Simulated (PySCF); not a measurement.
# C4H9BS2 at 2 levels of theory: results, times and hardware

C4H9BS2 (SMILES B1CCCSCS1) has 16 atoms, and is taken here as neutral and with spin multiplicity 1. An NMR calculation at the PBE0/pcSseg-1 level (178 basis functions) needed 34 s in PySCF, on 1 thread of an Intel Xeon Platinum 8259CL (Cascade Lake).

Neighbour distances include: C–S 1.81 to 1.85 Å, B–S 1.76 Å, C–C 1.52 to 1.54 Å, B–C 1.58 Å. NMR calculation, computed with PySCF 2.14.0 (with in-house routines). Settings: pcSseg-1 (178 functions); density fitting. PBE0 took 34 s on 1 thread of an Intel Xeon Platinum 8259CL (Cascade Lake). Result: mean C shielding 153.3 ppm, mean H shielding 28.41 ppm, HOMO–LUMO gap 5.68 eV.

Another geometry was used too. Neighbour distances include: C–S 1.80 to 1.82 Å, B–S 1.76 Å, C–C 1.53 to 1.54 Å, B–C 1.58 Å. Single point, computed with PySCF 2.14.0 (with in-house routines). Settings: cc-pVDZ (151 functions); density fitting; continuum solvent, water. r²SCAN took 23 s on 1 thread of an Intel Xeon Platinum 8259CL (Cascade Lake). Result: energy −978.94663 hartree, HOMO–LUMO gap 4.23 eV, dipole 2.66 D.

Each time is the wall time of a single run on a host shared with other jobs, which makes it rough. Results belong to these settings; their convergence is not shown here.
